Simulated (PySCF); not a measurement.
# C2H8O3Si2 at 2 levels of theory: results, times and hardware

C2H8O3Si2 (SMILES COC(=O)[SiH2]O[SiH3]) has 15 atoms, and is taken here as neutral and with spin multiplicity 1. An NMR calculation at the PBE0/pcSseg-1 level (173 basis functions) needed 42 s in PySCF, on 1 thread of an Arm Neoverse N1. Every run below took under five minutes.

Neighbour distances include: Si–O 1.61 to 1.64 Å, Si–C 1.92 Å, C–O 1.21 to 1.43 Å, Si–H 1.46 Å. NMR calculation with field gradients, computed with PySCF 2.14.0 (with in-house routines). Settings: pcSseg-1 (173 functions); density fitting. PBE0 took 42 s on 1 thread of an Arm Neoverse N1. Result: mean C shielding 66.3 ppm, mean H shielding 27.00 ppm, HOMO–LUMO gap 7.29 eV.

Another geometry was used too. Neighbour distances include: Si–O 1.64 to 1.67 Å, Si–C 1.92 Å, C–O 1.21 to 1.42 Å, Si–H 1.49 Å. TDDFT calculation with polarisability, run with PySCF 2.14.0 (with in-house routines). Settings: def2-SVPD (221 functions); density fitting; continuum solvent, acetonitrile. CAM-B3LYP (6 singlets) took 89 s on 1 thread of an AMD EPYC. Result: lowest singlet excitation 5.25 eV, HOMO–LUMO gap 9.83 eV.

Times are wall-clock times, each measured once on a shared host, where other jobs can slow it. Results belong to these settings; their convergence is not shown here.
